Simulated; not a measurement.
# The cost of calculations on ZnBSiCl

ZnBSiCl has 4 atoms, and is taken here as neutral and with spin multiplicity 1. A run at the r²SCAN-D4/def2-SVP level (81 basis functions) took 5.4 s, on 1 thread of an AMD EPYC (Zen 3). Every run below took under ten seconds.

Neighbour distances: Zn–Cl 2.79 Å, Zn–Si 2.44 Å, Si–Cl 2.24 Å, B–Si 1.80 Å. Single points, run with an electronic-structure code. Each one ran with 1 thread of an AMD EPYC (Zen 3).

| Method | Basis | Energy (hartree) | Wall time | Notes |
| --- | --- | --- | --- | --- |
| r²SCAN-D4 | def2-SVP (81 functions) | −2553.16459 | 5.4 s | no search from other starts |
| HF | STO-3G (41 functions) | −2521.60652 | 6.9 s |  |

No cost ratio is given, since the runs differ in settings.

The r²SCAN-D4/def2-SVP run was launched with `dft run input.yaml --threads 1 --pin off --max-ram 2610MiB --events-out events.jsonl --progress --plain --runs-dir runs`.

Times are wall-clock times, each measured once on a shared host, where other jobs can slow it. The times of the program are those of a development build of December 2026. Unless noted, its times include a search for a lower state from other starts. Results belong to these settings; their convergence is not shown here.
